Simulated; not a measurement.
B3F3: results and run times by method

B3F3 has 6 atoms, and is taken here with a charge of +1 and with spin multiplicity 2. A run at the CCSD(T)/def2-TZVPP level (186 basis functions) finished in 2.1 min, on 4 threads of an Intel Xeon Platinum 8259CL (Cascade Lake), building on an earlier run.

Neighbour distances: B–F 1.28 to 1.35 Å, B–B 1.56 Å. Single points, run with an electronic-structure code. Settings: unrestricted; no search from other starts. Each run used 4 threads of an Intel Xeon Platinum 8259CL (Cascade Lake).

Method     Basis                       Energy (hartree)  Correlation energy (hartree)  Wall time  Notes
PBE-D4     def2-TZVP (186 functions)   −373.57619        –                             1.9 s      started from an earlier run
r²SCAN-D4  def2-TZVP (186 functions)   −373.79980        –                             3.5 s      started from an earlier run
PBE0-D4    def2-TZVP (186 functions)   −373.57664        –                             2.5 s
CCSD(T)    def2-TZVPP (186 functions)  −373.30827        −1.02562                      2.1 min    6 frozen orbitals; started from an earlier run

No ratio to PBE-D4/def2-TZVP is drawn for r²SCAN-D4/def2-TZVP, PBE0-D4/def2-TZVP or CCSD(T)/def2-TZVPP, because of different settings or a start from an earlier run.

The CCSD(T)/def2-TZVPP run was launched with:
    dft run in.yaml --threads 4 --pin off --events-out ev --progress --plain --max-ram 8704MiB

Times are wall-clock times, each measured once on a host shared with other jobs, which makes it rough. The program was a development build of December 2026, and later builds may differ in speed. Results belong to these settings; their convergence is not shown here.
